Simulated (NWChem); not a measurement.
# BH3Br at 2 levels of theory: results, times and hardware

BH3Br has 5 atoms, and is taken here with a charge of −2 and with spin multiplicity 2. A run at the M08-SO/6-311+G**/LANL2DZ level (48 basis functions) took 6.0 s in NWChem, on 1 thread of an Intel Xeon Platinum 8581C (Emerald Rapids). Every run below took under ten seconds.

Neighbour distances: B–Br 2.03 Å, B–H 1.21 Å. Single points, run with NWChem 7.3.0. Settings: unrestricted.

| Method | Basis | Energy (hartree) | Wall time | Hardware | Notes |
| --- | --- | --- | --- | --- | --- |
| M08-SO | 6-311+G**/LANL2DZ (48 functions) | −39.67946 | 6.0 s | 1 thread, Intel Xeon Platinum 8581C (Emerald Rapids) | core potential |
| PBE0-D2 | STO-6G | −2586.67066 | 7.8 s | 1 thread, AMD EPYC 9R45 (Zen 5) | also forces |

No ratio is drawn from the two times, since the runs differ in hardware and settings. The highest filled level lies above zero in at least one run, where the extra charge is then held only by the finite basis.

The M08-SO/6-311+G**/LANL2DZ run was launched with `python run.py`.

Each time is the wall time of a single run on a shared host, where other jobs can slow it. The results hold for the settings shown, and need not be converged.
